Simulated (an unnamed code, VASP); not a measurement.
Mg3BiSb at 2 levels of theory: results, times and hardware

The system is a crystal of composition Mg3BiSb. A relaxation of cell and atoms at the r²SCAN+rVV10 level (10 atoms, 4×4×4 k mesh) finished in 61 s in the unnamed code, on 4 threads of an Intel Xeon 6975P-C (Granite Rapids).

Starting cell: 10 atoms, space group Imma, edges of 7.547 Å, angles of 125°, 84.4° and 121.6°, 28.71 Å³ per atom. Relaxation of cell and atoms, run with the unnamed code. Settings: plane waves to 500 eV with PAW; a 4×4×4 k mesh; no spin polarisation. r²SCAN+rVV10 took 61 s on 4 threads of an Intel Xeon 6975P-C (Granite Rapids). Result: relaxed volume 28.74 Å³/atom, gap 0.03 eV.

The cell is the same as at the start above. Single point with forces and stress, run with VASP 6.6.1. Settings: plane waves to 600 eV with PAW (Bi_d, Mg, Sb); a 4×4×4 k mesh; no spin polarisation; PBEsol. Result: no gap, pressure 0.0 GPa, largest force 0.022 eV/Å.

The r²SCAN+rVV10 run was launched with:
    dft run input.yaml --threads 4 --pin off --max-ram 4608MiB --backend cpu --events-out ev --progress --plain --runs-dir out

Each time is the wall time of a single run on a shared host, where other jobs can slow it. The times of the unnamed code are those of a development build of December 2026. Gaps are read on the k mesh, which can miss the band edges. Results belong to these settings; their convergence is not shown here.
